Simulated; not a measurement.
# How long does CCSD(T) take for C3H6O2Si?

C3H6O2Si (SMILES C=C(O)[SiH2]C=O) has 12 atoms, and is taken here as neutral and with spin multiplicity 1. A run at the CCSD(T)/def2-TZVPP level (281 basis functions) took 4.9 min, on 4 threads of an Arm Neoverse V1. Every run below took under ten minutes.

Neighbour distances include: Si–C 1.88 to 1.93 Å, C–O 1.20 to 1.36 Å, C–C 1.33 Å, Si–H 1.48 to 1.49 Å. Single points, run with an electronic-structure code. Each run used 4 threads of an Arm Neoverse V1.

| Method | Basis | Energy (hartree) | Correlation energy (hartree) | HOMO–LUMO gap (eV) | Dipole (D) | Wall time | Notes |
| --- | --- | --- | --- | --- | --- | --- | --- |
| PBE-D4 | def2-TZVPP (281 functions) | −557.48588 | – | 2.74 | 3.18 | 2.9 s | also forces |
| r²SCAN-D4 | def2-TZVPP (281 functions) | −557.76736 | – | 3.18 | 3.29 | 5.5 s | also forces |
| B3LYP-D4 | def2-TZVPP (281 functions) | −557.98016 | – | 4.82 | 3.38 | 5.5 s | also forces |
| PBE0-D4 | def2-TZVPP (281 functions) | −557.51723 | – | 5.28 | – | 3.5 s |  |
| ωB97X-V | def2-TZVPP (281 functions) | −557.80467 | – | 9.98 | – | 9.0 s |  |
| B2PLYP | def2-TZVPP (281 functions) | −557.61530 | – | – | – | 7.0 s | 10 frozen orbitals |
| MP2 | def2-QZVPP (535 functions) | −556.98843 | −1.13947 | – | – | 31 s | 10 frozen orbitals |
| CCSD(T) | def2-TZVPP (281 functions) | −556.97598 | −1.14812 | – | – | 4.9 min | 10 frozen orbitals |

At the same numerical settings on the same kind of machine, r²SCAN-D4/def2-TZVPP took about 1.9 times as long as PBE-D4/def2-TZVPP, and B3LYP-D4/def2-TZVPP about 1.9 times. No ratio to PBE-D4/def2-TZVPP is drawn for the other higher levels, since the runs differ in settings.

The CCSD(T)/def2-TZVPP run was launched with `dft run in.yaml --threads 4 --pin off --events-out ev --progress --plain --max-ram 10444MiB`.

Each time is the wall time of a single run on a host shared with other jobs, which makes it rough. The program was a development build of December 2026, and later builds may differ in speed. Unless noted, its times include a search for a lower state from other starts. Results belong to these settings; their convergence is not shown here.
